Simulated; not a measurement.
# C2H3Se: results and run times by method

C2H3Se has 6 atoms, and is taken here with a charge of −1 and with spin multiplicity 1. A run at the CCSD(T)/def2-TZVPPD level (182 basis functions) needed 42 s, on 2 threads of an AMD EPYC 9B14. Every run below took under a minute.

Neighbour distances: C–Se 1.98 Å, C–C 1.35 Å, Se–H 1.47 Å, C–H 1.09 to 1.10 Å. Single points, computed with an electronic-structure code. Settings: def2-TZVPPD (182 functions). Each run used 2 threads of an AMD EPYC 9B14.

| Method | Energy (hartree) | Correlation energy (hartree) | HOMO–LUMO gap (eV) | Wall time | Notes |
| --- | --- | --- | --- | --- | --- |
| PBE-D4 | −2479.08393 | – | – | 1.5 s |  |
| r²SCAN-D4 | −2479.48355 | – | – | 3.0 s |  |
| B3LYP-D4 | −2479.59360 | – | – | 2.4 s |  |
| PBE0-D4 | −2479.16272 | – | 3.74 | 1.9 s |  |
| ωB97M-V | −2479.36888 | – | – | 7.0 s |  |
| CCSD(T) | −2477.93731 | −0.66577 | – | 42 s | 11 frozen orbitals |

With matching settings and hardware, r²SCAN-D4 took about 2.0 times as long as PBE-D4, ωB97M-V about 4.7 times and CCSD(T) about 28 times.

The CCSD(T) run was launched with `dft run in.yaml --threads 2 --pin off --events-out ev --progress --plain --max-ram 4352MiB`.

Times are wall-clock times, each measured once on a host shared with other jobs, which makes it rough. The program was a development build of December 2026, and later builds may differ in speed. Unless noted, its times include a search for a lower state from other starts. The results hold for the settings shown, and need not be converged.
